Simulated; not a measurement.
# How long does PBE0 take for AlNH3Cl3?

AlNH3Cl3 has 8 atoms, and is taken here with a charge of +1 and with spin multiplicity 2. A run at the PBE0-D4/def2-TZVP level (197 basis functions) needed 6.5 s, on 4 threads of an Arm Neoverse V1, building on an earlier run. Every run below took under ten seconds.

Neighbour distances: Al–Cl 2.12 Å, Al–N 2.01 Å, N–H 1.02 Å. Single points, computed with an electronic-structure code. Settings: def2-TZVP (197 functions); unrestricted; no search from other starts; started from an earlier run. Each one ran with 4 threads of an Arm Neoverse V1.

| Method | Energy (hartree) | Wall time |
| --- | --- | --- |
| PBE-D4 | −1678.80272 | 3.7 s |
| r²SCAN-D4 | −1679.41879 | 9.0 s |
| PBE0-D4 | −1678.92479 | 6.5 s |

No ratio to PBE-D4 is drawn for r²SCAN-D4 or PBE0-D4, because of a start from an earlier run.

The PBE0-D4 run was launched with `dft run in.yaml --threads 4 --pin off --events-out ev --progress --plain --max-ram 3916MiB`.

Each time is the wall time of a single run on a shared host, where other jobs can slow it. The times of the program are those of a development build of December 2026. Results belong to these settings; their convergence is not shown here.
